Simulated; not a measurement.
# How long does B3LYP take for CH3NOSi?

CH3NOSi (SMILES N=C1O[SiH2]1) has 7 atoms, and is taken here as neutral and with spin multiplicity 3, which need not be its ground state. A run at the B3LYP/cc-pVTZ-DK level (166 basis functions) finished in 37 s, on 2 threads of an Arm Neoverse V2. Every run below took under a minute.

Neighbour distances include: Si–O 1.70 Å, Si–C 1.81 Å, C–O 1.38 Å, C–N 1.25 Å. Single points, computed with an electronic-structure code. Each run used 2 threads of an Arm Neoverse V2.

| Method | Basis | Energy (hartree) | Dipole (D) | Wall time | Notes |
| --- | --- | --- | --- | --- | --- |
| B3LYP | cc-pVTZ-DK (166 functions) | −459.98054 | – | 37 s | restricted open-shell |
| BHLYP | x2c-TZVPPall (177 functions) | −459.86273 | 2.45 | 9.0 s | unrestricted; no search from other starts; also forces |

No ratio is drawn from the two times, since the runs differ in settings.

The B3LYP/cc-pVTZ-DK run was launched with `dft run in.yaml --threads 2 --pin off --events-out ev --progress --plain --max-ram 4352MiB`.

Times are wall-clock times, each measured once on a shared host, where other jobs can slow it. The program was a development build of December 2026, and later builds may differ in speed. Unless noted, its times include a search for a lower state from other starts. Results belong to these settings; their convergence is not shown here.
